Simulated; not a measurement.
CH11GeNSi2 at 3 levels of theory: results, times and hardware

CH11GeNSi2 (SMILES C[SiH]([GeH3])N[SiH3]) has 16 atoms, and is taken here as neutral and with spin multiplicity 1. A run at the CCSD(T)/def2-SVP level (151 basis functions) finished in 45 s, on 2 threads of an Arm Neoverse V2. Every run below took under a minute.

Neighbour distances include: Ge–Si 2.40 Å, Si–N 1.75 to 1.76 Å, Si–C 1.89 Å, Ge–H 1.54 to 1.55 Å. Single points, run with an electronic-structure code. Each run used 2 threads of an Arm Neoverse V2.

Method   Basis                       Energy (hartree)  Correlation energy (hartree)  Wall time  Notes
MP2      def2-TZVPP (348 functions)  −2752.98503       −0.90986                      15 s       21 frozen orbitals
CCSD(T)  def2-SVP (151 functions)    −2752.33665       −0.84689                      45 s       21 frozen orbitals

No cost ratio is given, since the runs differ in settings.

Another geometry was used too. Neighbour distances include: Ge–Si 2.34 Å, Si–N 1.73 Å, Si–C 1.90 Å, Ge–H 1.50 to 1.51 Å. Single point, run with an electronic-structure code. Settings: def2-SVP (151 functions); no search from other starts. r²SCAN-D4 took 3.6 s on 2 threads of an Arm Neoverse V2. Result: energy −2754.87255 hartree, HOMO–LUMO gap 5.70 eV.

The CCSD(T)/def2-SVP run was launched with:
    dft run input.yaml --threads 2 --pin off --max-ram 5220MiB --events-out events.jsonl --progress --plain --runs-dir runs

Times are wall-clock times, each measured once on a shared host, where other jobs can slow it. The times of the program are those of a development build of December 2026. Unless noted, its times include a search for a lower state from other starts. Results belong to these settings; their convergence is not shown here.
